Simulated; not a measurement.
# What PBE and PBE0 cost for SnGe7

SnGe7 has 8 atoms, and is taken here with a charge of −1 and with spin multiplicity 2. A run at the PBE0-D4/def2-SVP level (250 basis functions) needed 55 s, on 4 threads of an Arm Neoverse V1. Every run below took under a minute.

Neighbour distances: Sn–Ge 2.71 to 3.00 Å, Ge–Ge 2.45 to 2.80 Å. Single points, run with an electronic-structure code. Settings: def2-SVP (250 functions); unrestricted; no search from other starts; core potential. Each run used 4 threads of an Arm Neoverse V1.
- LDA (started from an earlier run): 10 s; energy −14729.43116 hartree
- PBE-D4 (started from an earlier run): 18 s; energy −14749.64182 hartree
- PBE0-D4: 55 s; energy −14749.98155 hartree

No ratio to PBE-D4 is drawn for PBE0-D4, since the runs differ in settings. The highest filled level lies above zero in at least one run, where the extra charge is then held only by the finite basis.

The PBE0-D4 run was launched with `dft run in.yaml --threads 4 --pin off --events-out ev --progress --plain --max-ram 6963MiB`.

Times are wall-clock times, each measured once on a shared host, where other jobs can slow it. The times of the program are those of a development build of December 2026. The results hold for the settings shown, and need not be converged.
